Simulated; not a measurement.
# CH4BGaSi at 2 levels of theory: results, times and hardware

CH4BGaSi has 8 atoms, and is taken here as neutral and with spin multiplicity 1. A run at the r²SCAN-D4/def2-SVP level (98 basis functions) needed 0.58 s, on 2 threads of an AMD EPYC 9R45 (Zen 5). Every run below took under ten seconds.

Neighbour distances include: Ga–Si 2.72 Å, Si–C 1.79 Å, B–C 1.52 Å, C–H 1.09 Å. No bond of normal length joins CH3BGaSi and H, which come within 2.04 Å. Single points, computed with an electronic-structure code. Hardware for each run: 2 threads of an AMD EPYC 9R45 (Zen 5).

| Method | Basis | Energy (hartree) | Wall time | Notes |
| --- | --- | --- | --- | --- |
| r²SCAN-D4 | def2-SVP (98 functions) | −2279.12222 | 0.58 s | no search from other starts |
| HF | STO-3G (41 functions) | −2250.34055 | 0.42 s |  |

No ratio is drawn from the two times, since the runs differ in settings.

The r²SCAN-D4/def2-SVP run was launched with `dft run input.yaml --threads 2 --pin off --max-ram 4350MiB --events-out events.jsonl --progress --plain --runs-dir runs`.

Each time is the wall time of a single run on a host shared with other jobs, which makes it rough. The program was a development build of December 2026, and later builds may differ in speed. Unless noted, its times include a search for a lower state from other starts. The results hold for the settings shown, and need not be converged.
